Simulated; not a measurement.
# The cost of calculations on SnSiH4ICl

SnSiH4ICl (SMILES [SiH3][SnH]([Cl])[I]) has 8 atoms, and is taken here as neutral and with spin multiplicity 1. A run at the CCSD(T)/def2-TZVPP level (240 basis functions) took 3.2 min, on 4 threads of an Intel Xeon Platinum 8259CL (Cascade Lake). Every run below took under five minutes.

Neighbour distances include: Sn–I 2.68 Å, Sn–Cl 2.34 Å, Sn–Si 2.56 Å, Sn–H 1.70 Å. Single points, run with an electronic-structure code. Settings: core potential. Each one ran with 4 threads of an Intel Xeon Platinum 8259CL (Cascade Lake).

| Method | Basis | Energy (hartree) | Correlation energy (hartree) | HOMO–LUMO gap (eV) | Dipole (D) | Wall time | Notes |
| --- | --- | --- | --- | --- | --- | --- | --- |
| LDA | def2-TZVPP (240 functions) | −1260.78467 | – | 3.76 | – | 1.8 s |  |
| BLYP-D4 | def2-TZVPP (240 functions) | −1264.11235 | – | 3.79 | – | 2.8 s |  |
| B97M-V | def2-TZVPP (240 functions) | −1264.01393 | – | 4.49 | – | 9.5 s |  |
| r²SCAN-D4 | def2-TZVPP (240 functions) | −1264.36247 | – | 4.38 | 3.02 | 5.5 s | also forces |
| CAM-B3LYP-D4 | def2-TZVPP (240 functions) | −1264.23140 | – | 7.95 | – | 6.0 s |  |
| HSE06-D4 | def2-TZVPP (240 functions) | −1263.95463 | – | 5.04 | – | 5.5 s |  |
| PBE0-D4 | def2-TZVPP (240 functions) | −1263.97275 | – | 5.79 | – | 4.1 s |  |
| PBE-QIDH | def2-TZVPP (240 functions) | −1263.44799 | – | – | – | 7.5 s | 18 frozen orbitals |
| MP2 | def2-QZVPP (424 functions) | −1262.46872 | −1.54692 | – | – | 22 s | 18 frozen orbitals |
| RPA@PBE | def2-TZVPP (240 functions) | −1262.47501 | −1.64086 | – | – | 6.5 s | 18 frozen orbitals |
| CCSD(T) | def2-TZVPP (240 functions) | −1262.06783 | −1.17141 | – | – | 3.2 min | 18 frozen orbitals |

At the same numerical settings on the same kind of machine, PBE-QIDH/def2-TZVPP took about 4.1 times as long as LDA/def2-TZVPP, RPA@PBE/def2-TZVPP about 3.6 times and CCSD(T)/def2-TZVPP about 110 times. No ratio to LDA/def2-TZVPP is drawn for r²SCAN-D4/def2-TZVPP or MP2/def2-QZVPP, since the runs differ in settings.

The CCSD(T)/def2-TZVPP run was launched with `dft run in.yaml --threads 4 --pin off --events-out ev --progress --plain --max-ram 10444MiB`.

Each time is the wall time of a single run on a host shared with other jobs, which makes it rough. The times of the program are those of a development build of December 2026. Unless noted, its times include a search for a lower state from other starts. Results belong to these settings; their convergence is not shown here.
